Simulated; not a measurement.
InSiH4OF: results and run times by method

InSiH4OF has 8 atoms, and is taken here as neutral and with spin multiplicity 3, which need not be its ground state. A run at the PBE0/def2-TZVPD level (215 basis functions) finished in 31 s, on 1 thread of an Intel Xeon Platinum 8259CL (Cascade Lake). Every run below took under a minute.

Neighbour distances: In–F 2.10 Å, Si–O 1.67 Å, Si–H 1.49 Å, O–H 1.00 Å. No bond of normal length joins InF and SiH4O, which come within 1.58 Å. Single point, run with an electronic-structure code. Settings: def2-TZVPD (215 functions); unrestricted; core potential. PBE0 took 31 s on 1 thread of an Intel Xeon Platinum 8259CL (Cascade Lake). Result: energy −656.85891 hartree.

Another geometry was used too. Neighbour distances: In–F 2.13 Å, Si–O 1.64 Å, Si–H 1.46 Å, O–H 0.97 Å. No bond of normal length joins InF and SiH4O, which come within 1.83 Å. Single point, computed with an electronic-structure code. Settings: def2-SVP (92 functions); unrestricted; no search from other starts; core potential. r²SCAN-D4 took 7.2 s on 1 thread of an Intel Xeon Platinum 8259CL (Cascade Lake). Result: energy −656.79003 hartree.

The PBE0/def2-TZVPD run was launched with:
    dft run input.yaml --threads 1 --pin off --max-ram 2610MiB --events-out events.jsonl --progress --plain --runs-dir runs

Each time is the wall time of a single run on a shared host, where other jobs can slow it. The program was a development build of December 2026, and later builds may differ in speed. Unless noted, its times include a search for a lower state from other starts. The results hold for the settings shown, and need not be converged.
